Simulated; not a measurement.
# What PBE and HSE06 cost for LaSi7O16

The system is a supercell of composition LaSi7O16 with a charge of +1 per cell. A run at the HSE06 level (24 atoms, 1×1×1 shifted k mesh) finished in 32 s, on 8 threads of an Intel Xeon Platinum 8488C (Sapphire Rapids), building on an earlier run. Every run below took under a minute.

Cell: 24 atoms, edges of 8.726, 8.726 and 7.186 Å, angles of 65.7°, 65.7° and 48.6°, 15.27 Å³ per atom. Single points with forces, run with an electronic-structure code. Settings: a 1×1×1 shifted k mesh; spin-polarised; total moment held. Each run used 8 threads of an Intel Xeon Platinum 8488C (Sapphire Rapids).
- PBE (plane waves to 550 eV with PAW (an earlier set)): 4.7 s; gap 0.15 eV, largest force 0.013 eV/Å, net moment 2.00 μB
- r²SCAN (plane waves to 500 eV with PAW (an earlier set)): 5.8 s; gap 0.23 eV, largest force 0.781 eV/Å, net moment 2.00 μB
- HSE06 (plane waves to 420 eV with PAW (an earlier set); started from an earlier run; also populations, field gradients and analysis of states): 32 s; gap 0.84 eV, largest force 2.297 eV/Å, net moment 2.00 μB

No ratio to PBE is drawn for r²SCAN or HSE06, since the runs differ in settings. At one k point in this cell, the results of HSE06 may be off.

The HSE06 run was launched with `dft run input.yaml --threads 8 --pin off --max-ram 18841MiB --backend cpu --events-out ev --progress --plain --runs-dir out`.

Times are wall-clock times, each measured once on a shared host, where other jobs can slow it. The times of the program are those of a development build of December 2026. With spin, its times can include a search for a lower state. Gaps lie between the cell's highest filled and lowest empty level on the k mesh. The 1×1×1 mesh is coarse, and a denser one would cost more. The results hold for the settings shown, and need not be converged.
